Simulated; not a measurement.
# How long does HSE06 take for GeSi11O24?

The system is a supercell of composition GeSi11O24 with a charge of −1 per cell. A run at the HSE06 level (36 atoms, 1×1×1 shifted k mesh) took 33 s, on 8 threads of an Intel Xeon 6975P-C (Granite Rapids), building on an earlier run. Every run below took under a minute.

Cell: 36 atoms, edges of 7.454, 7.454 and 10.042 Å, angles of 70.3°, 70.3° and 71.4°, 13.36 Å³ per atom. Single points with forces, run with an electronic-structure code. Settings: a 1×1×1 shifted k mesh; spin-polarised; total moment held. Each one ran with 8 threads of an Intel Xeon 6975P-C (Granite Rapids).
- LDA (plane waves to 420 eV with PAW (an earlier set)): 3.4 s; gap 0.56 eV, largest force 0.461 eV/Å, net moment 1.00 μB
- PBE (plane waves to 550 eV with PAW (an earlier set)): 4.6 s; gap 0.81 eV, largest force 0.026 eV/Å, net moment 1.00 μB
- r²SCAN (plane waves to 500 eV with PAW (an earlier set)): 6.9 s; gap 1.41 eV, largest force 0.383 eV/Å, net moment 1.00 μB
- HSE06 (plane waves to 420 eV with PAW (an earlier set); started from an earlier run; also populations, field gradients and analysis of states): 33 s; gap 2.20 eV, largest force 0.544 eV/Å, net moment 1.00 μB

No ratio to PBE is drawn for r²SCAN or HSE06, since the runs differ in settings. The gap is 1.64 eV wider with HSE06 than with LDA.

The HSE06 run was launched with `dft run input.yaml --threads 8 --pin off --max-ram 18841MiB --backend cpu --events-out ev --progress --plain --runs-dir out`.

Times are wall-clock times, each measured once on a shared host, where other jobs can slow it. The program was a development build of December 2026, and later builds may differ in speed. With spin, its times can include a search for a lower state. Gaps lie between the cell's highest filled and lowest empty level on the k mesh. The 1×1×1 mesh is coarse, and a denser one would cost more. Results belong to these settings; their convergence is not shown here.
